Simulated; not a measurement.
# What PBE and r²SCAN cost for MgVCr3S8

The system is a crystal of composition MgVCr3S8. A run at the r²SCAN level (13 atoms, 5×5×5 k mesh) finished in 6.5 min, on 1 thread of an Arm Neoverse V2. Every run below took under ten minutes.

Cell: 13 atoms, space group R3m, edges of 6.973 Å, angles of 61.2°, 18.94 Å³ per atom. Single points with forces, stress, populations and field gradients, computed with an electronic-structure code. Settings: a 5×5×5 k mesh; spin-polarised. Each run used 1 thread of an Arm Neoverse V2.
- PBE (plane waves to 420 eV with PAW): 3.2 min; gap 0.39 eV, pressure −0.4 GPa, largest force 0.126 eV/Å, net moment 9.00 μB
- r²SCAN (plane waves to 500 eV with PAW): 6.5 min; gap 0.68 eV, pressure −0.7 GPa, largest force 0.309 eV/Å, net moment 9.00 μB

No cost ratio is given, since the runs differ in settings.

The r²SCAN run was launched with `dft run input.yaml --threads 1 --pin off --max-ram 3072MiB --backend cpu --events-out ev --progress --plain --runs-dir out`.

Times are wall-clock times, each measured once on a host shared with other jobs, which makes it rough. The program was a development build of December 2026, and later builds may differ in speed. With spin, its times can include a search for a lower state. Gaps are read on the k mesh, which can miss the band edges. Results belong to these settings; their convergence is not shown here.
